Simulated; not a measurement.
# The cost of calculations on GaSiPH6O

GaSiPH6O has 10 atoms, and is taken here with a charge of +1 and with spin multiplicity 2. A run at the CCSD(T)/def2-TZVPP level (247 basis functions) needed 8.0 s, on one NVIDIA H100 GPU and 2 threads of an AMD EPYC 7R13 (Zen 3). Every run below took under a minute.

Neighbour distances include: Ga–Si 2.43 Å, Ga–O 2.19 Å, Si–P 2.29 Å, P–O 1.73 Å. Single points, run with an electronic-structure code. Settings: unrestricted.

| Method | Basis | Energy (hartree) | Correlation energy (hartree) | Wall time | Hardware | Notes |
| --- | --- | --- | --- | --- | --- | --- |
| PBE-D4 | def2-TZVPP (247 functions) | −2633.60301 | – | 8.5 s | 2 threads, AMD EPYC 7R13 (Zen 3) |  |
| r²SCAN-D4 | def2-TZVPP (247 functions) | −2634.17965 | – | 15 s | 2 threads, AMD EPYC 7R13 (Zen 3) |  |
| B3LYP-D4 | def2-TZVPP (247 functions) | −2634.38490 | – | 11 s | 2 threads, AMD EPYC 7R13 (Zen 3) |  |
| PBE0-D4 | def2-TZVPP (247 functions) | −2633.69528 | – | 13 s | 2 threads, AMD EPYC 7R13 (Zen 3) |  |
| ωB97M-V | def2-TZVPP (247 functions) | −2634.08699 | – | 37 s | 2 threads, AMD EPYC 7R13 (Zen 3) |  |
| B2PLYP | def2-TZVPP (247 functions) | −2633.60802 | – | 20 s | 2 threads, AMD EPYC 7R13 (Zen 3) | 20 frozen orbitals |
| MP2 | def2-QZVPP (466 functions) | −2632.11485 | −1.01177 | 6.5 s | 1 × NVIDIA H100 + 2 threads, AMD EPYC 7R13 (Zen 3) | 20 frozen orbitals |
| CCSD(T) | def2-TZVPP (247 functions) | −2631.84446 | −0.80486 | 8.0 s | 1 × NVIDIA H100 + 2 threads, AMD EPYC 7R13 (Zen 3) | 20 frozen orbitals |

No ratio to PBE-D4/def2-TZVPP is drawn for the higher levels, because of different hardware or settings or searches for a lower state.

The CCSD(T)/def2-TZVPP run was launched with `dft run in.yaml --threads 2 --pin off --events-out ev --progress --plain --max-ram 31744MiB --backend cuda --devices 0, --max-vram 18GiB`.

Times are wall-clock times, each measured once on a shared host, where other jobs can slow it. Other jobs may have used the GPU too. The program was a development build of December 2026, and later builds may differ in speed. Unless noted, its times include a search for a lower state from other starts. Results belong to these settings; their convergence is not shown here.
